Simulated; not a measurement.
# GeSi2H8O2 at 4 levels of theory: results, times and hardware

GeSi2H8O2 (SMILES [SiH3]O[SiH2][O][GeH3]) has 13 atoms, and is taken here as neutral and with spin multiplicity 1. A run at the CCSD(T)/def2-SVP level (136 basis functions) needed 11 s, on 2 threads of an Intel Xeon 6975P-C (Granite Rapids). Every run below took under a minute.

Neighbour distances: Ge–O 1.78 Å, Si–O 1.65 to 1.66 Å, Ge–H 1.53 to 1.54 Å, Si–H 1.49 Å. Single points, computed with an electronic-structure code. Hardware for each run: 2 threads of an Intel Xeon 6975P-C (Granite Rapids).

| Method | Basis | Energy (hartree) | Correlation energy (hartree) | HOMO–LUMO gap (eV) | Dipole (D) | Wall time | Notes |
| --- | --- | --- | --- | --- | --- | --- | --- |
| PBE0 | def2-SVPD (196 functions) | −2810.14822 | – | 8.22 | 1.10 | 5.4 s | also forces |
| MP2 | def2-TZVPP (306 functions) | −2808.85457 | −0.97860 | – | – | 7.5 s | 21 frozen orbitals |
| CCSD(T) | def2-SVP (136 functions) | −2808.06507 | −0.86647 | – | – | 11 s | 21 frozen orbitals |

No ratio to PBE0/def2-SVPD is drawn for MP2/def2-TZVPP or CCSD(T)/def2-SVP, since the runs differ in settings.

Another geometry was used too. Neighbour distances: Ge–O 1.73 Å, Si–O 1.62 Å, Ge–H 1.50 Å, Si–H 1.46 to 1.47 Å. Single point, run with an electronic-structure code. Settings: def2-SVP (136 functions); no search from other starts. r²SCAN-D4 took 1.5 s on 2 threads of an Intel Xeon 6975P-C (Granite Rapids). Result: energy −2810.66548 hartree, HOMO–LUMO gap 6.70 eV.

The CCSD(T)/def2-SVP run was launched with `dft run input.yaml --threads 2 --pin off --max-ram 6090MiB --events-out events.jsonl --progress --plain --runs-dir runs`.

Each time is the wall time of a single run on a shared host, where other jobs can slow it. The times of the program are those of a development build of December 2026. Unless noted, its times include a search for a lower state from other starts. Results belong to these settings; their convergence is not shown here.
